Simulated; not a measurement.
The cost of calculations on C51H42N2

C51H42N2 has 95 atoms, and is taken here with a charge of −1 and with spin multiplicity 2. A run at the PBE0-D4/def2-SVP level (952 basis functions) finished in 38 s, on one NVIDIA H100 GPU and 4 threads of an AMD EPYC 7R13 (Zen 3). Every run below took under a minute.

Neighbour distances: C–N 1.18 to 1.45 Å, C–C 1.37 to 1.46 Å, C–H 1.10 to 1.11 Å. Single points, run with an electronic-structure code. Settings: def2-SVP (952 functions); unrestricted; no search from other starts; density fitting. Each run used one NVIDIA H100 GPU and 4 threads of an AMD EPYC 7R13 (Zen 3).

Method   Energy (hartree)  Wall time  Notes
PBE-D4   −2074.24818       18 s       started from an earlier run
PBE0-D4  −2074.40856       38 s

No ratio is drawn from the two times, since the runs differ in settings.

The PBE0-D4 run was launched with:
    dft run in.yaml --threads 4 --pin off --events-out ev --progress --plain --max-ram 66560MiB --backend cuda --devices 0, --max-vram 37GiB

Each time is the wall time of a single run on a shared host, where other jobs can slow it. Other jobs may have used the GPU too. The times of the program are those of a development build of December 2026. The results hold for the settings shown, and need not be converged.
